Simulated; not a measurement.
# How long does r²SCAN take for Ti3Os?

The system is a crystal of composition Ti3Os. A relaxation of cell and atoms at the r²SCAN level (4 atoms, 12×12×12 k mesh) finished in 2.7 min, on 1 thread of an Intel Xeon at 2.6 GHz (Ice Lake). Every run below took under five minutes.

Starting cell: 4 atoms, space group Fm-3m, edges of 4.467 Å, angles of 60°, 15.76 Å³ per atom. Relaxations of cell and atoms, computed with an electronic-structure code. Further output: populations. Settings: a 12×12×12 k mesh; spin-polarised.

| Method | Basis | Relaxed volume (Å³/atom) | Gap (eV) | Net moment (μB) | Wall time | Hardware |
| --- | --- | --- | --- | --- | --- | --- |
| PBE-D3(BJ) | PAW, 420 eV | 15.08 | none | 1.76 | 2.3 min | 1 thread, Arm Neoverse V1 |
| r²SCAN | PAW, 500 eV | 15.71 | none | 2.76 | 2.7 min | 1 thread, Intel Xeon at 2.6 GHz (Ice Lake) |

No cost ratio is given, since the runs differ in hardware and settings.

The r²SCAN run was launched with `dft run input.yaml --threads 1 --pin off --max-ram 2560MiB --backend cpu --events-out ev --progress --plain --runs-dir out`.

Each time is the wall time of a single run on a shared host, where other jobs can slow it. The times of the program are those of a development build of December 2026. With spin, its times can include a search for a lower state. Some runs may not have reached the lowest state. Results belong to these settings; their convergence is not shown here.
